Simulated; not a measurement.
# C7H10O: results and run times by method

C7H10O (SMILES C=C1CCC(O)=C1C) has 18 atoms, and is taken here as neutral and with spin multiplicity 1. A run at the CCSD(T)/def2-SVP level (162 basis functions) took 2.5 min, on 2 threads of an Arm Neoverse V1. Every run below took under five minutes.

Neighbour distances: C–O 1.36 Å, C–C 1.35 to 1.55 Å, O–H 0.97 Å, C–H 1.10 to 1.11 Å. Single points, run with an electronic-structure code. Hardware for each run: 2 threads of an Arm Neoverse V1.
- MP2 (def2-TZVPP, 388 functions; 8 frozen orbitals): 35 s; energy −347.24749 hartree, correlation energy −1.38810 hartree
- CCSD(T) (def2-SVP, 162 functions; 8 frozen orbitals): 2.5 min; energy −346.71938 hartree, correlation energy −1.24604 hartree

No ratio is drawn from the two times, since the runs differ in settings.

Another geometry was used too. Neighbour distances: C–O 1.36 Å, C–C 1.33 to 1.54 Å, O–H 0.96 Å, C–H 1.08 to 1.09 Å. Single point, run with an electronic-structure code. Settings: def2-SVP (162 functions); no search from other starts. r²SCAN-D4 took 4.8 s on 2 threads of an Arm Neoverse V1. Result: energy −347.50536 hartree, HOMO–LUMO gap 4.17 eV.

The CCSD(T)/def2-SVP run was launched with `dft run input.yaml --threads 2 --pin off --max-ram 5220MiB --events-out events.jsonl --progress --plain --runs-dir runs`.

Times are wall-clock times, each measured once on a shared host, where other jobs can slow it. The program was a development build of December 2026, and later builds may differ in speed. Unless noted, its times include a search for a lower state from other starts. Results belong to these settings; their convergence is not shown here.
